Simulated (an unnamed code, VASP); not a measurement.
# Cs2S3: results and run times by method

The system is a crystal of composition Cs2S3. A relaxation of cell and atoms at the r²SCAN+rVV10 level (10 atoms, 6×6×6 k mesh) took 5.6 min in the unnamed code, on 4 threads of an Arm Neoverse V1.

Starting cell: 10 atoms, space group Fdd2, edges of 8.208, 9.778 and 12.295 Å, angles of 41.7°, 52.5° and 85.8°, 36.13 Å³ per atom. Relaxation of cell and atoms, run with the unnamed code. Settings: plane waves to 500 eV with PAW; a 6×6×6 k mesh; no spin polarisation. r²SCAN+rVV10 took 5.6 min on 4 threads of an Arm Neoverse V1. Result: relaxed volume 36.40 Å³/atom, gap 1.75 eV.

The cell is the same as at the start above. Single point with forces, stress and fields on a grid, computed with VASP 6.6.1. Settings: plane waves to 500 eV with PAW (Cs_sv, S); a 4×4×4 k mesh; no spin polarisation; PBEsol. Result: gap 1.47 eV, pressure 0.0 GPa, largest force 0.064 eV/Å.

The r²SCAN+rVV10 run was launched with `dft run input.yaml --threads 4 --pin off --max-ram 4608MiB --backend cpu --events-out ev --progress --plain --runs-dir out`.

Each time is the wall time of a single run on a shared host, where other jobs can slow it. The times of the unnamed code are those of a development build of December 2026. Gaps are read on the k mesh, which can miss the band edges. The results hold for the settings shown, and need not be converged.
